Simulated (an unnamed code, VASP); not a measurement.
C53P at 3 levels of theory: results, times and hardware

The system is a supercell of composition C53P. A run at the HSE06 level (54 atoms, 1×1×1 shifted k mesh) took 40 s in the unnamed code, on one NVIDIA H100 GPU and 4 threads of an AMD EPYC 7R13 (Zen 3), building on an earlier run.

Cell: 54 atoms, edges of 7.577 Å, angles of 60°, 5.70 Å³ per atom. Single points with forces, computed with the unnamed code. Settings: spin-polarised; total moment held. Each run used one NVIDIA H100 GPU and 4 threads of an AMD EPYC 7R13 (Zen 3).

Method  Basis                         k mesh         Gap (eV)  Largest force (eV/Å)  Net moment (μB)  Wall time  Notes
r²SCAN  PAW (an earlier set), 500 eV  2×2×2 shifted  none      0.535                 1.00             8.8 s
HSE06   PAW (an earlier set), 420 eV  1×1×1 shifted  –         1.456                 –                40 s       started from an earlier run; also populations, field gradients and analysis of states

No cost ratio is given, since the runs differ in settings. At one k point in this cell, the results of HSE06 may be off. The forces show that the atoms are well away from equilibrium.

Another structure of this composition, at the start: 54 atoms, edges of 7.566 Å, angles of 60°, 5.67 Å³ per atom. Relaxation of the atoms, run with VASP 6.6.1. Further output: populations. Settings: plane waves to 450 eV with PAW (C, P); a 1×1×1 k mesh; spin-polarised; total moment held; PBE. Result: net moment 1.00 μB.

Times are wall-clock times, each measured once on a host shared with other jobs, which makes it rough. Other jobs may have used the GPU too. The times of the unnamed code are those of a development build of December 2026. With spin, its times can include a search for a lower state. The 1×1×1 and 2×2×2 meshes are coarse, and a denser one would cost more. The results hold for the settings shown, and need not be converged.
